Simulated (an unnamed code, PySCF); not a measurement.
# How long does CCSD(T) take for C3H10OSi2?

C3H10OSi2 (SMILES [SiH3]O[SiH2]C1CC1) has 16 atoms, and is taken here as neutral and with spin multiplicity 1. A run at the CCSD(T)/def2-SVP level (142 basis functions) took 19 s in the unnamed code, on 4 threads of an Arm Neoverse V2.

Neighbour distances include: Si–O 1.67 to 1.68 Å, Si–C 1.87 Å, C–C 1.50 to 1.52 Å, Si–H 1.50 to 1.51 Å. Single points, run with the unnamed code. Each one ran with 4 threads of an Arm Neoverse V2.

| Method | Basis | Energy (hartree) | Correlation energy (hartree) | Wall time | Notes |
| --- | --- | --- | --- | --- | --- |
| MP2 | def2-TZVPP (348 functions) | −773.30724 | −0.99219 | 8.1 s | 14 frozen orbitals |
| CCSD(T) | def2-SVP (142 functions) | −772.77731 | −0.89564 | 19 s | 14 frozen orbitals |

No ratio is drawn from the two times, since the runs differ in settings.

Another geometry was used too. Neighbour distances include: Si–O 1.62 Å, Si–C 1.88 Å, C–C 1.49 to 1.50 Å, Si–H 1.46 Å. NMR calculation with field gradients, computed with PySCF 2.14.0 (with in-house routines). Settings: 6-31++G** (176 functions); density fitting; continuum solvent, acetone; ωB97X. Result: mean C shielding 200.6 ppm, mean H shielding 29.17 ppm, HOMO–LUMO gap 11.78 eV.

Neighbour distances include: Si–O 1.62 Å, Si–C 1.88 Å, C–C 1.49 to 1.50 Å, Si–H 1.46 Å. Single point, run with the unnamed code. Settings: def2-SVP (142 functions); no search from other starts. r²SCAN-D4 took 1.9 s on 4 threads of an Arm Neoverse V2. Result: energy −774.09069 hartree.

The CCSD(T)/def2-SVP run was launched with `dft run input.yaml --threads 4 --pin off --max-ram 7830MiB --events-out events.jsonl --progress --plain --runs-dir runs`.

Each time is the wall time of a single run on a shared host, where other jobs can slow it. The unnamed code was a development build of December 2026, and later builds may differ in speed. Unless noted, its times include a search for a lower state from other starts. The results hold for the settings shown, and need not be converged.
